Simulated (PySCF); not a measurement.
# C6H13N at 2 levels of theory: results, times and hardware

C6H13N (SMILES CCN1CCCC1) has 20 atoms, and is taken here as neutral and with spin multiplicity 1. A TDDFT calculation at the PBE0/def2-SVPD level (244 basis functions) needed 46 s in PySCF, on 1 thread of an Arm Neoverse V2.

Neighbour distances: C–N 1.45 Å, C–C 1.52 to 1.54 Å, C–H 1.09 to 1.11 Å. TDDFT calculations with polarisability, computed with PySCF 2.14.0 (with in-house routines). Settings: def2-SVPD (244 functions); density fitting. Each run used 1 thread of an Arm Neoverse V2.
- BP86 (1 singlet): 42 s; lowest singlet excitation 5.23 eV, HOMO–LUMO gap 5.17 eV
- PBE0 (6 singlets and 2 triplets): 46 s; lowest singlet excitation 5.89 eV, HOMO–LUMO gap 6.96 eV

No ratio is drawn from the two times, since the runs differ in settings.

Each time is the wall time of a single run on a shared host, where other jobs can slow it. Results belong to these settings; their convergence is not shown here.
